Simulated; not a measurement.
Timings for CH5MoNOS2: r²SCAN and PBE0

CH5MoNOS2 (SMILES C[O][Mo]([NH2])(=[S])=[S]) has 11 atoms, and is taken here as neutral and with spin multiplicity 3, which need not be its ground state. A run at the PBE0/def2-SVPD level (191 basis functions) needed 65 s, on 2 threads of an Arm Neoverse V1. Every run below took under five minutes.

Neighbour distances include: Mo–S 2.11 Å, Mo–O 1.84 Å, Mo–N 1.91 Å, C–O 1.40 Å. Single point, computed with an electronic-structure code. Settings: def2-SVPD (191 functions); unrestricted; core potential. PBE0 took 65 s on 2 threads of an Arm Neoverse V1. Result: energy −1034.89546 hartree.

Another geometry was used too. Neighbour distances include: Mo–S 2.13 Å, Mo–O 1.85 Å, Mo–N 1.92 Å, C–O 1.41 Å. Single point, computed with an electronic-structure code. Settings: def2-SVP (134 functions); unrestricted; no search from other starts; core potential. r²SCAN-D4 took 14 s on 2 threads of an Arm Neoverse V1. Result: energy −1035.27113 hartree.

The PBE0/def2-SVPD run was launched with:
    dft run input.yaml --threads 2 --pin off --max-ram 6090MiB --events-out events.jsonl --progress --plain --runs-dir runs

Times are wall-clock times, each measured once on a shared host, where other jobs can slow it. The program was a development build of December 2026, and later builds may differ in speed. Unless noted, its times include a search for a lower state from other starts. Results belong to these settings; their convergence is not shown here.
